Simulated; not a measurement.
# CH6NS: results and run times by method

CH6NS has 9 atoms, and is taken here with a charge of +1 and with spin multiplicity 1. A run at the CCSD(T)/def2-TZVPP level (188 basis functions) needed 12 s, on 2 threads of an AMD EPYC 9B45 (Zen 5). Every run below took under a minute.

Neighbour distances include: N–S 1.79 Å, C–N 1.49 Å, S–H 1.35 Å, N–H 1.02 Å. Single points, run with an electronic-structure code. Settings: def2-TZVPP (188 functions). Each one ran with 2 threads of an AMD EPYC 9B45 (Zen 5).
- PBE-D4: 0.70 s; energy −494.13214 hartree
- r²SCAN-D4: 1.1 s; energy −494.33906 hartree
- B3LYP-D4: 1.1 s; energy −494.45628 hartree
- PBE0-D4: 1.0 s; energy −494.17591 hartree, HOMO–LUMO gap 6.48 eV
- ωB97M-V: 2.4 s; energy −494.34988 hartree
- CCSD(T) (7 frozen orbitals): 12 s; energy −493.76022 hartree, correlation energy −0.63053 hartree

At the same numerical settings on the same kind of machine, ωB97M-V took about 2.0 times as long as r²SCAN-D4, and CCSD(T) about 10 times.

The CCSD(T) run was launched with `dft run in.yaml --threads 2 --pin off --events-out ev --progress --plain --max-ram 4352MiB`.

Each time is the wall time of a single run on a shared host, where other jobs can slow it. The program was a development build of December 2026, and later builds may differ in speed. Unless noted, its times include a search for a lower state from other starts. The results hold for the settings shown, and need not be converged.
